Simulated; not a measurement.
# How long does PBE0 take for CH6CuN?

CH6CuN has 9 atoms, and is taken here as neutral and with spin multiplicity 3, which need not be its ground state. A run at the PBE0-D4/def2-TZVP level (143 basis functions) needed 3.3 s, on 4 threads of an Arm Neoverse V2.

Neighbour distances: Cu–N 1.98 Å, Cu–C 1.90 Å, N–H 1.02 Å, C–H 1.10 Å. Single points, run with an electronic-structure code. Settings: def2-TZVP (143 functions); unrestricted; no search from other starts. Hardware for each run: 4 threads of an Arm Neoverse V2.
- PBE-D4 (started from an earlier run): 1.9 s; energy −1736.54785 hartree
- r²SCAN-D4 (started from an earlier run): 4.9 s; energy −1736.84501 hartree
- PBE0-D4: 3.3 s; energy −1736.55275 hartree

No ratio to PBE-D4 is drawn for r²SCAN-D4 or PBE0-D4, because of different settings or a start from an earlier run.

The PBE0-D4 run was launched with `dft run in.yaml --threads 4 --pin off --events-out ev --progress --plain --max-ram 3916MiB`.

Times are wall-clock times, each measured once on a host shared with other jobs, which makes it rough. The program was a development build of December 2026, and later builds may differ in speed. Results belong to these settings; their convergence is not shown here.
